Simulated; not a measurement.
# C14H16Cr: results and run times by method

C14H16Cr has 31 atoms, and is taken here with a charge of +2 and with spin multiplicity 3, which need not be its ground state. A run at the PBE0-D4/def2-TZVP level (575 basis functions) finished in 9.0 s, on one NVIDIA H100 GPU and 2 threads of an AMD EPYC 7R13 (Zen 3). Every run below took under a minute.

Neighbour distances: Cr–C 2.14 to 2.17 Å, C–C 1.43 to 1.50 Å, C–H 1.10 to 1.11 Å. Single points, run with an electronic-structure code. Settings: def2-TZVP (575 functions); unrestricted; no search from other starts; density fitting. Each one ran with one NVIDIA H100 GPU and 2 threads of an AMD EPYC 7R13 (Zen 3).

| Method | Energy (hartree) | Wall time | Notes |
| --- | --- | --- | --- |
| PBE-D4 | −1586.34462 | 6.0 s | started from an earlier run |
| r²SCAN-D4 | −1586.92452 | 11 s | started from an earlier run |
| PBE0-D4 | −1586.39596 | 9.0 s |  |

No ratio to PBE-D4 is drawn for r²SCAN-D4 or PBE0-D4, because of different settings or a start from an earlier run.

The PBE0-D4 run was launched with `dft run in.yaml --threads 2 --pin off --events-out ev --progress --plain --max-ram 22528MiB --backend cuda --devices 0, --max-vram 18GiB`.

Each time is the wall time of a single run on a shared host, where other jobs can slow it. Other jobs may have used the GPU too. The program was a development build of December 2026, and later builds may differ in speed. The results hold for the settings shown, and need not be converged.
